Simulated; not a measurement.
# HfZrN2 at 2 levels of theory: results, times and hardware

The system is a crystal of composition HfZrN2. A relaxation of cell and atoms at the r²SCAN level (4 atoms, 18×18×18 k mesh) needed 11 min, on 1 thread of an AMD EPYC 7R43 (Zen 3).

Starting cell: 4 atoms, space group R-3m, edges of 5.626 Å, angles of 33.3°, 11.95 Å³ per atom. Relaxations of cell and atoms, run with an electronic-structure code. Settings: an 18×18×18 k mesh; no spin polarisation.
- PBE (plane waves to 420 eV with PAW): 2.7 min on 1 thread of an Arm Neoverse V2; relaxed volume 11.95 Å³/atom, no gap
- r²SCAN (plane waves to 500 eV with PAW): 11 min on 1 thread of an AMD EPYC 7R43 (Zen 3); relaxed volume 11.84 Å³/atom, no gap

No cost ratio is given, since the runs differ in hardware and settings.

The r²SCAN run was launched with `dft run input.yaml --threads 1 --pin off --max-ram 2560MiB --backend cpu --events-out ev --progress --plain --runs-dir out`.

Times are wall-clock times, each measured once on a shared host, where other jobs can slow it. The times of the program are those of a development build of December 2026. The results hold for the settings shown, and need not be converged.
